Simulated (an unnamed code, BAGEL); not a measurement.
What HF and B3LYP5 cost for CH6BNS

CH6BNS (SMILES CNBS) has 10 atoms, and is taken here as neutral and with spin multiplicity 3, which need not be its ground state. A run at the B3LYP5/aug-cc-pVDZ level (150 basis functions) finished in 57 s in the unnamed code, on 2 threads of an Arm Neoverse V1. Every run below took under a minute.

Neighbour distances include: B–S 1.82 Å, C–N 1.44 Å, B–N 1.39 Å, S–H 1.34 Å. Single point with forces, run with the unnamed code. Settings: aug-cc-pVDZ (150 functions); unrestricted. B3LYP5 took 57 s on 2 threads of an Arm Neoverse V1. Result: energy −519.27445 hartree, dipole 2.78 D.

Neighbour distances include: B–S 1.82 Å, C–N 1.44 Å, B–N 1.39 Å, S–H 1.34 Å. Single point, run with BAGEL 1.2.2. Settings: 3-21G (52 functions); unrestricted; density fitting with qzvpp-jkfit. HF took 1.6 s on 1 thread of an Arm Neoverse V1. Result: energy −515.24335 hartree, dipole 6.89 D.

The B3LYP5/aug-cc-pVDZ run was launched with:
    dft run in.yaml --threads 2 --pin off --events-out ev --progress --plain --max-ram 4352MiB

Each time is the wall time of a single run on a host shared with other jobs, which makes it rough. The times of the unnamed code are those of a development build of December 2026. Unless noted, its times include a search for a lower state from other starts. The results hold for the settings shown, and need not be converged.
